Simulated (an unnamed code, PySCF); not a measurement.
# The cost of calculations on C5H6O

C5H6O (SMILES OC1=CCC=C1) has 12 atoms, and is taken here as neutral and with spin multiplicity 1. A run at the CCSD(T)/def2-SVP level (114 basis functions) needed 27 s in the unnamed code, on 2 threads of an Intel Xeon at 2.5 GHz (Skylake/Cascade Lake).

Neighbour distances: C–O 1.34 Å, C–C 1.35 to 1.50 Å, O–H 0.96 Å, C–H 1.09 to 1.11 Å. Single points, computed with the unnamed code. Each one ran with 2 threads of an Intel Xeon at 2.5 GHz (Skylake/Cascade Lake).
- MP2 (def2-TZVPP, 270 functions; 6 frozen orbitals): 21 s; energy −268.79450 hartree, correlation energy −1.03646 hartree
- CCSD(T) (def2-SVP, 114 functions; 6 frozen orbitals): 27 s; energy −268.37331 hartree, correlation energy −0.91963 hartree

No cost ratio is given, since the runs differ in settings.

Another geometry was used too. Neighbour distances: C–O 1.36 Å, C–C 1.34 to 1.49 Å, O–H 0.96 Å, C–H 1.07 to 1.09 Å. NMR calculation, run with PySCF 2.14.0 (with in-house routines). Settings: pcSseg-1 (132 functions); density fitting; continuum solvent, methanol; mPW1PW91. Result: mean C shielding 66.9 ppm, mean H shielding 26.64 ppm, HOMO–LUMO gap 5.69 eV.

Neighbour distances: C–O 1.36 Å, C–C 1.34 to 1.49 Å, O–H 0.96 Å, C–H 1.07 to 1.09 Å. Single point, run with the unnamed code. Settings: def2-SVP (114 functions); no search from other starts. r²SCAN-D4 took 3.9 s on 2 threads of an Intel Xeon at 2.5 GHz (Skylake/Cascade Lake). Result: energy −268.97257 hartree, HOMO–LUMO gap 4.01 eV.

The CCSD(T)/def2-SVP run was launched with `dft run input.yaml --threads 2 --pin off --max-ram 5220MiB --events-out events.jsonl --progress --plain --runs-dir runs`.

Each time is the wall time of a single run on a host shared with other jobs, which makes it rough. The unnamed code was a development build of December 2026, and later builds may differ in speed. Unless noted, its times include a search for a lower state from other starts. The results hold for the settings shown, and need not be converged.
